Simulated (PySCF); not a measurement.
# The cost of calculations on C5H12AlNO

C5H12AlNO (SMILES CC#[N+][AlH2-][O]C(C)C) has 20 atoms, and is taken here as neutral and with spin multiplicity 1. An NMR calculation at the PBE0/pcSseg-1 level (203 basis functions) took 59 s in PySCF, on 1 thread of an Arm Neoverse N1. Every run below took under five minutes.

Neighbour distances include: Al–O 1.73 Å, Al–N 2.06 Å, C–O 1.39 Å, C–N 1.15 Å. TDDFT calculation with polarisability, computed with PySCF 2.14.0 (with in-house routines). Settings: def2-SVPD (263 functions); density fitting; continuum solvent, acetonitrile. CAM-B3LYP (6 singlets) took 2.0 min on 1 thread of an Arm Neoverse N1. Result: lowest singlet excitation 6.61 eV, HOMO–LUMO gap 9.51 eV.

The geometry is the same as above. NMR calculation, run with PySCF 2.14.0 (with in-house routines). Settings: pcSseg-1 (203 functions); density fitting; continuum solvent, chloroform. PBE0 took 59 s on 1 thread of an Arm Neoverse N1. Result: mean C shielding 133.3 ppm, mean H shielding 29.10 ppm, HOMO–LUMO gap 6.71 eV.

Times are wall-clock times, each measured once on a host shared with other jobs, which makes it rough. Results belong to these settings; their convergence is not shown here.
